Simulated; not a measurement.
# The cost of calculations on H2O2Br

H2O2Br has 5 atoms, and is taken here as neutral and with spin multiplicity 2. A run at the CCSD(T)/def2-TZVPP level (138 basis functions) needed 51 s, on 4 threads of a virtual AMD Turin. Every run below took under a minute.

Neighbour distances: O–O 1.31 Å, Br–H 1.44 Å, O–H 0.98 Å. No bond of normal length joins HBr and HO2, which come within 1.97 Å. Single points, computed with an electronic-structure code. Settings: unrestricted. Hardware for each run: 4 threads of a virtual AMD Turin.

| Method | Basis | Energy (hartree) | Correlation energy (hartree) | Wall time | Notes |
| --- | --- | --- | --- | --- | --- |
| LDA | def2-TZVPP (138 functions) | −2721.09478 | – | 1.7 s |  |
| PBE-D4 | def2-TZVPP (138 functions) | −2725.20658 | – | 2.8 s |  |
| B97M-V | def2-TZVPP (138 functions) | −2725.22624 | – | 4.4 s |  |
| r²SCAN-D4 | def2-TZVPP (138 functions) | −2725.65264 | – | 3.0 s |  |
| HF | STO-3G (30 functions) | −2693.42386 | – | 0.51 s |  |
| B3LYP-D4 | def2-TZVPP (138 functions) | −2725.77442 | – | 2.4 s |  |
| PBE0-D4 | def2-TZVPP (138 functions) | −2725.28457 | – | 2.5 s |  |
| ωB97M-V | def2-TZVPP (138 functions) | −2725.54611 | – | 11 s |  |
| PBE-QIDH | def2-TZVPP (138 functions) | −2724.94397 | – | 3.6 s | 11 frozen orbitals |
| MP2 | def2-QZVPP (263 functions) | −2724.39253 | −1.08955 | 14 s | 11 frozen orbitals |
| RPA@PBE | def2-TZVPP (138 functions) | −2724.34784 | −1.15102 | 5.5 s | 11 frozen orbitals |
| CCSD(T) | def2-TZVPP (138 functions) | −2724.03181 | −0.78525 | 51 s | 11 frozen orbitals |

No ratio to PBE-D4/def2-TZVPP is drawn for the higher levels, because of different settings or searches for a lower state.

The CCSD(T)/def2-TZVPP run was launched with `dft run in.yaml --threads 4 --pin off --events-out ev --progress --plain --max-ram 9574MiB`.

Each time is the wall time of a single run on a host shared with other jobs, which makes it rough. The times of the program are those of a development build of December 2026. Unless noted, its times include a search for a lower state from other starts. The results hold for the settings shown, and need not be converged.
